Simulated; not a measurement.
# How long does HSE06 take for Mg7Ga16O32?

The system is a supercell of composition Mg7Ga16O32 with a charge of −2 per cell. A run at the HSE06 level (55 atoms, 1×1×1 shifted k mesh) needed 10 s, on one NVIDIA GB200 GPU and 8 threads of an Arm Neoverse V2.

Cell: 55 atoms, edges of 8.360 Å, angles of 90°, 10.62 Å³ per atom. Single point with forces, populations and analysis of states, run with an electronic-structure code. Settings: plane waves to 420 eV with PAW; a 1×1×1 shifted k mesh; no spin polarisation; symmetry off. HSE06 took 10 s on one NVIDIA GB200 GPU and 8 threads of an Arm Neoverse V2. Result: gap 5.92 eV, largest force 0.366 eV/Å.

Starting cell: 55 atoms, edges of 8.360 Å, angles of 90°, 10.62 Å³ per atom. Its atoms' positions may differ from those above. Relaxation of the atoms, computed with an electronic-structure code. Further output: populations. Settings: plane waves to 420 eV with PAW; a 1×1×1 shifted k mesh; spin-polarised; symmetry off. PBEsol took 3.3 s on one NVIDIA GB200 GPU and 8 threads of an Arm Neoverse V2. Result: gap 3.98 eV.

The HSE06 run was launched with `dft run in.yaml --threads 8 --pin off --max-ram 118750MiB --runs-dir r --events-out ev --progress --plain --backend cuda --devices 0, --max-vram 170GiB`.

Each time is the wall time of a single run on a host shared with other jobs, which makes it rough. Other jobs may have used the GPU too. The times of the program are those of a development build of December 2026. With spin, its times can include a search for a lower state. Gaps lie between the cell's highest filled and lowest empty level on the k mesh. The 1×1×1 mesh is coarse, and a denser one would cost more. Some runs may not have reached the lowest state. Results belong to these settings; their convergence is not shown here.
